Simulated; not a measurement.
# How long does r²SCAN take for C2H4NaSn?

C2H4NaSn has 8 atoms, and is taken here as neutral and with spin multiplicity 2. A run at the r²SCAN-D4/def2-SVP level (89 basis functions) finished in 5.1 s, on 2 threads of an Arm Neoverse V1. Every run below took under ten seconds.

Neighbour distances include: Na–Sn 3.00 Å, Sn–C 2.36 Å, Na–C 2.54 to 2.65 Å, C–C 1.28 Å. Single points, run with an electronic-structure code. Settings: unrestricted. Hardware for each run: 2 threads of an Arm Neoverse V1.

| Method | Basis | Energy (hartree) | Wall time | Notes |
| --- | --- | --- | --- | --- |
| r²SCAN-D4 | def2-SVP (89 functions) | −454.98445 | 5.1 s | no search from other starts; core potential |
| HF | STO-3G (50 functions) | −6200.12191 | 0.73 s |  |

No cost ratio is given, since the runs differ in settings. ⟨S²⟩ of the unrestricted determinant reaches 0.99, against 0.75 for a pure spin state.

The r²SCAN-D4/def2-SVP run was launched with `dft run input.yaml --threads 2 --pin off --max-ram 4350MiB --events-out events.jsonl --progress --plain --runs-dir runs`.

Times are wall-clock times, each measured once on a shared host, where other jobs can slow it. The program was a development build of December 2026, and later builds may differ in speed. Unless noted, its times include a search for a lower state from other starts. The results hold for the settings shown, and need not be converged.
